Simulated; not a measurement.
# What r²SCAN and PBE0 cost for SiSO

SiSO (SMILES O=S=[Si]) has 3 atoms, and is taken here as neutral and with spin multiplicity 3, which need not be its ground state. A geometry optimisation at the PBE0/def2-TZVP level (105 basis functions) finished in 44 s, on 1 thread of an Intel Xeon Platinum 8375C (Ice Lake). Every run below took under a minute.

Neighbour distances: Si–S 2.31 Å, S–O 1.50 Å. Single points, run with an electronic-structure code. Settings: unrestricted. Each run used 1 thread of an AMD EPYC (Zen 3).
- r²SCAN-D4 (def2-SVP, 50 functions; no search from other starts): 6.4 s; energy −762.41750 hartree
- HF (STO-3G, 23 functions): 1.9 s; energy −752.48792 hartree

No ratio is drawn from the two times, since the runs differ in settings. A busy host probably lengthened the run of r²SCAN-D4/def2-SVP.

Neighbour distances at the start: Si–S 2.31 Å, S–O 1.50 Å. Geometry optimisation, run with an electronic-structure code. Settings: def2-TZVP (105 functions); unrestricted. PBE0 took 44 s on 1 thread of an Intel Xeon Platinum 8375C (Ice Lake). Result: energy −762.51718 hartree, dipole 2.06 D.

The PBE0/def2-TZVP run was launched with `dft run in.yaml --threads 1 --pin off --events-out ev --progress --plain --max-ram 2176MiB`.

Times are wall-clock times, each measured once on a host shared with other jobs, which makes it rough. The times of the program are those of a development build of December 2026. Unless noted, its times include a search for a lower state from other starts. The results hold for the settings shown, and need not be converged.
